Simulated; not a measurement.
# RuSi11O24 at 3 levels of theory: results, times and hardware

The system is a supercell of composition RuSi11O24 with a charge of +1 per cell. A run at the HSE06 level (36 atoms, 1×1×1 shifted k mesh) took 76 s, on 8 threads of an AMD EPYC 7R43 (Zen 3), building on an earlier run. Every run below took under five minutes.

Cell: 36 atoms, edges of 7.454, 7.454 and 10.042 Å, angles of 70.3°, 70.3° and 71.4°, 13.36 Å³ per atom. Single points with forces, computed with an electronic-structure code. Settings: a 1×1×1 shifted k mesh; spin-polarised; total moment held. Each one ran with 8 threads of an AMD EPYC 7R43 (Zen 3).

| Method | Basis | Gap (eV) | Largest force (eV/Å) | Net moment (μB) | Wall time | Notes |
| --- | --- | --- | --- | --- | --- | --- |
| PBE | PAW (an earlier set), 550 eV | 0.36 | 0.014 | 3.00 | 9.7 s |  |
| r²SCAN | PAW (an earlier set), 500 eV | 0.93 | 0.324 | 3.00 | 13 s |  |
| HSE06 | PAW (an earlier set), 420 eV | 2.32 | 0.746 | 3.00 | 76 s | started from an earlier run; also populations, field gradients and analysis of states |

No ratio to PBE is drawn for r²SCAN or HSE06, since the runs differ in settings.

The HSE06 run was launched with `dft run input.yaml --threads 8 --pin off --max-ram 18841MiB --backend cpu --events-out ev --progress --plain --runs-dir out`.

Times are wall-clock times, each measured once on a host shared with other jobs, which makes it rough. The program was a development build of December 2026, and later builds may differ in speed. With spin, its times can include a search for a lower state. Gaps lie between the cell's highest filled and lowest empty level on the k mesh. The 1×1×1 mesh is coarse, and a denser one would cost more. The results hold for the settings shown, and need not be converged.
